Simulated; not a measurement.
# The cost of calculations on C6H18BN

C6H18BN has 26 atoms, and is taken here as neutral and with spin multiplicity 1. A run at the CCSD(T)/def2-SVP level (202 basis functions) finished in 3.1 min, on 4 threads of an Arm Neoverse V2, building on an earlier run. Every run below took under five minutes.

Neighbour distances include: B–N 1.67 Å, C–C 1.54 Å, B–C 1.64 Å, N–H 1.03 Å. Single points, run with an electronic-structure code. Settings: no search from other starts. Each one ran with 4 threads of an Arm Neoverse V2.

| Method | Basis | Energy (hartree) | Correlation energy (hartree) | HOMO–LUMO gap (eV) | Wall time | Notes |
| --- | --- | --- | --- | --- | --- | --- |
| BLYP-D4 | def2-TZVP (356 functions) | −319.06731 | – | 4.82 | 5.5 s | started from an earlier run |
| PBE-D4 | def2-TZVP (356 functions) | −318.78123 | – | 4.92 | 5.0 s | started from an earlier run |
| r²SCAN-D4 | def2-TZVP (356 functions) | −319.02460 | – | 5.75 | 9.5 s | started from an earlier run |
| HF | 6-31G (108 functions) | −316.70620 | – | 14.48 | 0.75 s |  |
| B3LYP-D4 | 6-31G (108 functions) | −319.07515 | – | 7.12 | 2.0 s |  |
| LC-ωPBE | def2-TZVP (356 functions) | −319.03256 | – | 11.89 | 6.5 s | started from an earlier run |
| PBE0-D4 | def2-TZVP (356 functions) | −318.84113 | – | 7.05 | 9.0 s | started from an earlier run |
| MP2 | def2-TZVP (356 functions) | −318.32337 | −1.37915 | – | 10 s | 8 frozen orbitals; started from an earlier run |
| RPA@PBE | def2-TZVP (356 functions) | −319.18573 | −2.31579 | – | 17 s | 8 frozen orbitals; started from an earlier run |
| CCSD(T) | def2-SVP (202 functions) | −317.92819 | −1.31697 | – | 3.1 min | 8 frozen orbitals; started from an earlier run |

No ratio to PBE-D4/def2-TZVP is drawn for the higher levels, because of different settings or a start from an earlier run.

The CCSD(T)/def2-SVP run was launched with `dft run in.yaml --threads 4 --pin off --events-out ev --progress --plain --max-ram 4787MiB`.

Each time is the wall time of a single run on a host shared with other jobs, which makes it rough. The program was a development build of December 2026, and later builds may differ in speed. The results hold for the settings shown, and need not be converged.
